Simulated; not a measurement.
# How long does MP2 take for CH8OSSi?

CH8OSSi (SMILES CS.O[SiH3]) has 12 atoms, and is taken here as neutral and with spin multiplicity 1. A run at the MP2/def2-TZVP level (184 basis functions) took 6.6 s, on 1 thread of an Intel Xeon at 2.7 GHz. Every run below took under ten seconds.

Neighbour distances include: Si–O 1.63 Å, C–S 1.82 Å, S–H 1.33 Å, Si–H 1.45 to 1.46 Å. No bond of normal length joins SiH4O and CH4S, which come within 2.09 Å. Single points, computed with an electronic-structure code. Each run used 1 thread of an Intel Xeon at 2.7 GHz.

| Method | Basis | Energy (hartree) | Correlation energy (hartree) | Wall time | Notes |
| --- | --- | --- | --- | --- | --- |
| PBE-D3(BJ)-ATM | cc-pVTZ (240 functions) | −805.45527 | – | 7.2 s |  |
| SVWN5 | cc-pVTZ (240 functions) | −802.42921 | – | 4.5 s |  |
| HF | def2-TZVP (184 functions) | −803.95636 | – | 3.6 s |  |
| B3LYP-D4 | cc-pVTZ (240 functions) | −805.98699 | – | 8.7 s |  |
| MP2 | def2-TZVP (184 functions) | −804.67158 | −0.71521 | 6.6 s | 12 frozen orbitals |

With matching settings and hardware, B3LYP-D4/cc-pVTZ took about 1.9 times as long as SVWN5/cc-pVTZ. No ratio to SVWN5/cc-pVTZ is drawn for MP2/def2-TZVP, since the runs differ in settings.

The MP2/def2-TZVP run was launched with `dft run in.yaml --threads 1 --pin off --max-ram 2610MiB --events-out events.jsonl --progress --plain --runs-dir runs`.

Times are wall-clock times, each measured once on a shared host, where other jobs can slow it. The times of the program are those of a development build of December 2026. Unless noted, its times include a search for a lower state from other starts. Results belong to these settings; their convergence is not shown here.
